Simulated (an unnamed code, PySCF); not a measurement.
C5H13P at 4 levels of theory: results, times and hardware

C5H13P (SMILES CPC(C)(C)C) has 19 atoms, and is taken here as neutral and with spin multiplicity 1. A run at the CCSD(T)/def2-SVP level (153 basis functions) finished in 30 s in the unnamed code, on 4 threads of an Arm Neoverse V2.

Neighbour distances: C–P 1.85 to 1.89 Å, C–C 1.53 Å, P–H 1.43 Å, C–H 1.10 Å. Single points, run with the unnamed code. Hardware for each run: 4 threads of an Arm Neoverse V2.

Method   Basis                       Energy (hartree)  Correlation energy (hartree)  Wall time  Notes
MP2      def2-TZVPP (379 functions)  −538.78104        −1.05388                      9.3 s      10 frozen orbitals
CCSD(T)  def2-SVP (153 functions)    −538.37026        −0.97451                      30 s       10 frozen orbitals

No cost ratio is given, since the runs differ in settings.

Another geometry was used too. Neighbour distances: C–P 1.85 to 1.89 Å, C–C 1.53 Å, P–H 1.40 Å, C–H 1.09 Å. NMR calculation with field gradients, computed with PySCF 2.14.0 (with in-house routines). Settings: pcSseg-1 (174 functions); density fitting; PBE0. Result: mean C shielding 161.3 ppm, mean H shielding 30.39 ppm, HOMO–LUMO gap 7.51 eV.

Neighbour distances: C–P 1.85 to 1.89 Å, C–C 1.53 Å, P–H 1.40 Å, C–H 1.09 Å. Single point, run with the unnamed code. Settings: def2-SVP (153 functions); no search from other starts. r²SCAN-D4 took 1.7 s on 4 threads of an Arm Neoverse V2. Result: energy −539.30737 hartree.

The CCSD(T)/def2-SVP run was launched with:
    dft run input.yaml --threads 4 --pin off --max-ram 7830MiB --events-out events.jsonl --progress --plain --runs-dir runs

Each time is the wall time of a single run on a host shared with other jobs, which makes it rough. The times of the unnamed code are those of a development build of December 2026. Unless noted, its times include a search for a lower state from other starts. Results belong to these settings; their convergence is not shown here.
